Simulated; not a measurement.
# What LDA and CCSD(T) cost for CH6ClGaN2

CH6ClGaN2 has 11 atoms, and is taken here as neutral and with spin multiplicity 1. A run at the CCSD(T)/def2-TZVPP level (267 basis functions) took 5.7 min, on 4 threads of an Arm Neoverse V1.

Neighbour distances include: Ga–Cl 2.17 Å, Ga–N 2.12 Å, Ga–C 1.96 Å, C–N 1.42 to 1.52 Å. Single points, computed with an electronic-structure code. Each run used 4 threads of an Arm Neoverse V1.

| Method | Basis | Energy (hartree) | Correlation energy (hartree) | HOMO–LUMO gap (eV) | Dipole (D) | Wall time | Notes |
| --- | --- | --- | --- | --- | --- | --- | --- |
| LDA | def2-TZVPP (267 functions) | −2530.60428 | – | 4.80 | – | 1.7 s |  |
| BLYP-D4 | def2-TZVPP (267 functions) | −2536.41510 | – | 4.80 | – | 2.6 s |  |
| B97M-V | def2-TZVPP (267 functions) | −2535.88662 | – | 5.27 | – | 13 s |  |
| r²SCAN-D4 | def2-TZVPP (267 functions) | −2536.27045 | – | 5.40 | 4.47 | 7.0 s | also forces |
| HSE06-D4 | def2-TZVPP (267 functions) | −2535.80572 | – | 6.09 | – | 5.5 s |  |
| PBE0-D4 | def2-TZVPP (267 functions) | −2535.82260 | – | 6.86 | – | 4.6 s |  |
| ωB97X-V | def2-TZVPP (267 functions) | −2536.10359 | – | 11.07 | – | 12 s |  |
| PBE-QIDH | def2-TZVPP (267 functions) | −2535.37580 | – | – | – | 8.5 s | 17 frozen orbitals |
| MP2 | def2-QZVPP (510 functions) | −2534.51133 | −1.33035 | – | – | 35 s | 17 frozen orbitals |
| RPA@PBE | def2-TZVPP (267 functions) | −2534.67445 | −1.62668 | – | – | 7.0 s | 17 frozen orbitals |
| CCSD(T) | def2-TZVPP (267 functions) | −2534.22105 | −1.09992 | – | – | 5.7 min | 17 frozen orbitals |

On like hardware and at like settings, PBE-QIDH/def2-TZVPP took about 5.0 times as long as LDA/def2-TZVPP, RPA@PBE/def2-TZVPP about 4.1 times and CCSD(T)/def2-TZVPP about 200 times. No ratio to LDA/def2-TZVPP is drawn for r²SCAN-D4/def2-TZVPP or MP2/def2-QZVPP, since the runs differ in settings.

The CCSD(T)/def2-TZVPP run was launched with `dft run in.yaml --threads 4 --pin off --events-out ev --progress --plain --max-ram 10444MiB`.

Times are wall-clock times, each measured once on a host shared with other jobs, which makes it rough. The program was a development build of December 2026, and later builds may differ in speed. Unless noted, its times include a search for a lower state from other starts. Results belong to these settings; their convergence is not shown here.
